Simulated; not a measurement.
# How long does r²SCAN take for C3H5Be?

C3H5Be has 9 atoms, and is taken here as neutral and with spin multiplicity 2. A run at the r²SCAN-D4/def2-SVP level (76 basis functions) took 3.9 s, on 1 thread of an Intel Xeon Platinum 8375C (Ice Lake).

Neighbour distances: C–C 1.38 to 1.39 Å, Be–C 1.68 to 2.08 Å, C–H 1.08 to 1.09 Å, Be–H 1.28 Å. Single points, computed with an electronic-structure code. Settings: unrestricted. Each one ran with 1 thread of an Intel Xeon Platinum 8375C (Ice Lake).

| Method | Basis | Energy (hartree) | Wall time | Notes |
| --- | --- | --- | --- | --- |
| r²SCAN-D4 | def2-SVP (76 functions) | −131.78064 | 3.9 s | no search from other starts |
| HF | STO-3G (25 functions) | −129.45672 | 0.30 s |  |

No cost ratio is given, since the runs differ in settings. ⟨S²⟩ of the unrestricted determinant reaches 0.97, against 0.75 for a pure spin state.

The r²SCAN-D4/def2-SVP run was launched with `dft run input.yaml --threads 1 --pin off --max-ram 2610MiB --events-out events.jsonl --progress --plain --runs-dir runs`.

Each time is the wall time of a single run on a host shared with other jobs, which makes it rough. The times of the program are those of a development build of December 2026. Unless noted, its times include a search for a lower state from other starts. The results hold for the settings shown, and need not be converged.
